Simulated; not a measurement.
# The cost of calculations on NaSiNH3Br

NaSiNH3Br has 7 atoms, and is taken here as neutral and with spin multiplicity 1. A run at the r²SCAN-D4/def2-SVP level (94 basis functions) took 4.8 s, on 1 thread of an Arm Neoverse V1.

Neighbour distances include: Si–Br 2.20 Å, Na–Br 3.04 Å, Na–Si 3.38 Å, Si–N 1.61 Å. Single points, run with an electronic-structure code. Each run used 1 thread of an Arm Neoverse V1.
- r²SCAN-D4 (def2-SVP, 94 functions; no search from other starts): 4.8 s; energy −3081.85850 hartree
- HF (STO-3G, 44 functions): 0.30 s; energy −3045.46221 hartree

No ratio is drawn from the two times, since the runs differ in settings.

The r²SCAN-D4/def2-SVP run was launched with `dft run input.yaml --threads 1 --pin off --max-ram 2610MiB --events-out events.jsonl --progress --plain --runs-dir runs`.

Each time is the wall time of a single run on a host shared with other jobs, which makes it rough. The times of the program are those of a development build of December 2026. Unless noted, its times include a search for a lower state from other starts. The results hold for the settings shown, and need not be converged.
